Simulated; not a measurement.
# Timings for InNH2Cl2: PBE, PBE0 and more

InNH2Cl2 has 6 atoms, and is taken here as neutral and with spin multiplicity 3, which need not be its ground state. A run at the PBE0-D4/def2-TZVP level (167 basis functions) took 4.1 s, on 4 threads of an Arm Neoverse V2. Every run below took under ten seconds.

Neighbour distances: In–Cl 2.33 Å, In–N 2.01 Å, N–H 1.02 Å. Single points, computed with an electronic-structure code. Settings: def2-TZVP (167 functions); unrestricted; no search from other starts; core potential. Each one ran with 4 threads of an Arm Neoverse V2.
- PBE-D4 (started from an earlier run): 3.0 s; energy −1166.08315 hartree
- r²SCAN-D4 (started from an earlier run): 7.5 s; energy −1166.49772 hartree
- PBE0-D4: 4.1 s; energy −1166.14644 hartree

No ratio to PBE-D4 is drawn for r²SCAN-D4 or PBE0-D4, because of different settings or a start from an earlier run.

The PBE0-D4 run was launched with `dft run in.yaml --threads 4 --pin off --events-out ev --progress --plain --max-ram 3916MiB`.

Times are wall-clock times, each measured once on a host shared with other jobs, which makes it rough. The program was a development build of December 2026, and later builds may differ in speed. The results hold for the settings shown, and need not be converged.
